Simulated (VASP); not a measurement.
# The cost of calculations on P

The system is a crystal of composition P. A relaxation of cell and atoms at the r²SCAN level (2 atoms, 19×19×10 k mesh) needed 20 min in VASP, with 1 MPI rank on an Intel Xeon (Emerald Rapids).

Starting cell: 2 atoms, space group P6_3/mmc, edges of 2.750, 2.750 and 4.491 Å, angles of 90°, 90° and 120°, 14.71 Å³ per atom. Relaxations of cell and atoms, computed with VASP 6.6.1. Settings: no spin polarisation.

| Method | Basis | k mesh | Relaxed volume (Å³/atom) | Gap (eV) | Wall time | Hardware |
| --- | --- | --- | --- | --- | --- | --- |
| LDA | PAW (P), 500 eV | 19×19×10 | 13.84 | none | 2.2 min | 1 MPI rank, AMD EPYC (Zen 5) |
| PBE | PAW (P), 600 eV | 9×9×5 | 14.33 | none | 10 s | 1 MPI rank, AMD EPYC 9R45 (Zen 5) |
| r²SCAN | PAW (P), 550 eV | 19×19×10 | 14.59 | none | 20 min | 1 MPI rank, Intel Xeon (Emerald Rapids) |

No ratio to PBE is drawn for r²SCAN, since the runs differ in hardware and settings. The time of r²SCAN includes a first relaxation with PBE, which took 2.0 min.

Each step of the r²SCAN run was launched with `mpirun -np 1 vasp_std > vasp.out`.

Each time is the wall time of a single run on a host shared with other jobs, which makes it rough. Results belong to these settings; their convergence is not shown here.
